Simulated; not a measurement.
The cost of calculations on C3H2Si

C3H2Si (SMILES [C]=C=C=[SiH2]) has 6 atoms, and is taken here as neutral and with spin multiplicity 3, which need not be its ground state. A run at the r²SCAN-D4/def2-SVP level (70 basis functions) took 3.3 s, on 2 threads of an Intel Xeon at 2.5 GHz (Skylake/Cascade Lake). Every run below took under ten seconds.

Neighbour distances: Si–C 1.75 Å, C–C 1.29 Å, Si–H 1.46 Å. Single points, run with an electronic-structure code. Settings: unrestricted. Hardware for each run: 2 threads of an Intel Xeon at 2.5 GHz (Skylake/Cascade Lake).

Method     Basis                    Energy (hartree)  Wall time  Notes
r²SCAN-D4  def2-SVP (70 functions)  −404.48148        3.3 s      no search from other starts
HF         STO-3G (26 functions)    −398.73362        1.5 s

No ratio is drawn from the two times, since the runs differ in settings. ⟨S²⟩ of the unrestricted determinant reaches 3.38, against 2.00 for a pure spin state.

The r²SCAN-D4/def2-SVP run was launched with:
    dft run input.yaml --threads 2 --pin off --max-ram 4350MiB --events-out events.jsonl --progress --plain --runs-dir runs

Each time is the wall time of a single run on a host shared with other jobs, which makes it rough. The program was a development build of December 2026, and later builds may differ in speed. Unless noted, its times include a search for a lower state from other starts. Results belong to these settings; their convergence is not shown here.
